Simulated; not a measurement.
Timings for C6H11F6N2P: PBE, RPA@PBE and more

C6H11F6N2P (SMILES CCn1cc[n+](C)c1.F[P-](F)(F)(F)(F)F) has 26 atoms, and is taken here as neutral and with spin multiplicity 1. A run at the RPA@PBE/def2-SVP level (269 basis functions) took 9.5 s, on 4 threads of an Intel Xeon 6975P-C (Granite Rapids), building on an earlier run.

Neighbour distances: P–F 1.61 to 1.67 Å, C–N 1.34 to 1.47 Å, C–C 1.37 to 1.52 Å, C–H 1.09 to 1.10 Å. No bond of normal length joins C6H11N2 and PF6, which come within 2.19 Å. Single points, computed with an electronic-structure code. Settings: no search from other starts. Each run used 4 threads of an Intel Xeon 6975P-C (Granite Rapids).

Method     Basis                      Energy (hartree)  Correlation energy (hartree)  HOMO–LUMO gap (eV)  Dipole (D)  Wall time  Notes
PBE-D4     def2-SVP (269 functions)   −1283.40469       –                             4.81                –           3.1 s      started from an earlier run
r²SCAN-D4  def2-TZVP (537 functions)  −1285.35830       –                             5.50                –           12 s       started from an earlier run
HF         6-31G (161 functions)      −1279.59044       –                             –                   12.88       1.4 s      density fitting; also forces
PBE0-D4    def2-SVP (269 functions)   −1283.47211       –                             7.35                –           6.5 s      started from an earlier run
MP2        def2-SVP (269 functions)   −1281.62099       −2.40843                      –                   –           7.0 s      19 frozen orbitals; started from an earlier run
RPA@PBE    def2-SVP (269 functions)   −1282.70940       −3.63066                      –                   –           9.5 s      19 frozen orbitals; started from an earlier run

No ratio to PBE-D4/def2-SVP is drawn for the higher levels, because of different settings or a start from an earlier run.

The RPA@PBE/def2-SVP run was launched with:
    dft run in.yaml --threads 4 --pin off --events-out ev --progress --plain --max-ram 6963MiB

Times are wall-clock times, each measured once on a host shared with other jobs, which makes it rough. The program was a development build of December 2026, and later builds may differ in speed. Results belong to these settings; their convergence is not shown here.
